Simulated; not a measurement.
Timings for GdNi4Al: PBEsol and r²SCAN

The system is a periodic cell of composition GdNi4Al. A run at the r²SCAN level (24 atoms, 4×4×3 shifted k mesh) finished in 1.9 min, on 8 threads of an Arm Neoverse V2. Every run below took under five minutes.

Cell: 24 atoms, space group Cmmm, edges of 6.393, 6.393 and 8.399 Å, angles of 90°, 90° and 102.9°, 13.95 Å³ per atom. Single point with forces, stress and populations, computed with an electronic-structure code. Settings: plane waves to 500 eV with PAW; a 4×4×3 shifted k mesh; spin-polarised. r²SCAN took 1.9 min on 8 threads of an Arm Neoverse V2. Result: no gap, pressure 0.0 GPa, net moment 28.50 μB.

Another cell: 24 atoms, space group Cmmm, edges of 6.354, 6.354 and 8.359 Å, angles of 90°, 90° and 102.5°, 13.72 Å³ per atom. Single point with forces, stress and populations, run with an electronic-structure code. Settings: plane waves to 420 eV with PAW; a 4×4×4 k mesh; spin-polarised. PBEsol took 99 s on 8 threads of an Arm Neoverse V1. Result: no gap, pressure 0.0 GPa, largest force 0.007 eV/Å, net moment 28.14 μB.

The r²SCAN run was launched with:
    dft run input.yaml --threads 8 --pin off --max-ram 14336MiB --backend cpu --events-out ev --progress --plain --runs-dir out

Each time is the wall time of a single run on a host shared with other jobs, which makes it rough. The program was a development build of December 2026, and later builds may differ in speed. Some runs may not have reached the lowest state. The results hold for the settings shown, and need not be converged.
